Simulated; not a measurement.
# WH4ClF2 at 2 levels of theory: results, times and hardware

WH4ClF2 has 8 atoms, and is taken here as neutral and with spin multiplicity 2. A geometry optimisation at the PBE0-D4/def2-SVP level (98 basis functions) finished in 2.1 min, on 4 threads of an Arm Neoverse V2.

Neighbour distances at the start: W–F 1.84 Å, Cl–F 1.58 Å, W–H 1.69 Å. No bond of normal length joins WH4F and ClF, which come within 2.64 Å. Geometry optimisation, computed with an electronic-structure code. Settings: def2-SVP (98 functions); unrestricted; core potential. PBE0-D4 took 2.1 min on 4 threads of an Arm Neoverse V2. Result: energy −728.79259 hartree, dipole 1.52 D.

Neighbour distances at the start: W–F 1.86 Å, Cl–F 1.57 Å, W–H 1.68 to 1.69 Å. No bond of normal length joins WH4F and ClF, which come within 2.65 Å. Geometry optimisation, run with an electronic-structure code. Settings: def2-SVP (98 functions); unrestricted; core potential. HF took 17 s on 2 threads of an Arm Neoverse V1. Result: energy −726.62057 hartree, dipole 2.43 D.

The PBE0-D4 run was launched with `dft run input.yaml --threads 4 --pin off --max-ram 5120MiB --backend cpu --events-out ev --progress --plain --runs-dir out`.

Each time is the wall time of a single run on a shared host, where other jobs can slow it. The program was a development build of December 2026, and later builds may differ in speed. Unless noted, its times include a search for a lower state from other starts. Results belong to these settings; their convergence is not shown here.
